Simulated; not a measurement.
# Timings for LiBH4: PBE, r²SCAN and more

The system is a periodic cell of composition LiBH4. A run at the r²SCAN level (12 atoms, 6×6×4 k mesh) took 66 s, on 4 threads of an Arm Neoverse V1. Every run below took under five minutes.

Cell: 12 atoms, edges of 4.245, 4.256 and 5.792 Å, angles of 87.7°, 87.9° and 89.2°, 8.71 Å³ per atom. Single points with forces and stress, run with an electronic-structure code. Settings: no spin polarisation. Each run used 4 threads of an Arm Neoverse V1.
- LDA (plane waves to 420 eV with PAW; 6×6×4 mesh; also bands on a path, DOS, populations and fields on a grid): 36 s; gap 5.68 eV, pressure −1.8 GPa, largest force 0.110 eV/Å
- PBE (plane waves to 420 eV with PAW; 4×4×4 mesh): 1.7 s; gap 6.14 eV, pressure 0.0 GPa, largest force 0.004 eV/Å
- r²SCAN (plane waves to 500 eV with PAW; 6×6×4 mesh; also bands on a path, DOS, populations and fields on a grid): 66 s; gap 6.58 eV, pressure −1.0 GPa, largest force 0.138 eV/Å

No ratio to PBE is drawn for r²SCAN, since the runs differ in settings.

The r²SCAN run was launched with `dft run input.yaml --threads 4 --pin off --max-ram 8192MiB --backend cpu --events-out ev --progress --plain --runs-dir out`.

Times are wall-clock times, each measured once on a shared host, where other jobs can slow it. The program was a development build of December 2026, and later builds may differ in speed. Gaps are read on the k mesh, which can miss the band edges. Results belong to these settings; their convergence is not shown here.
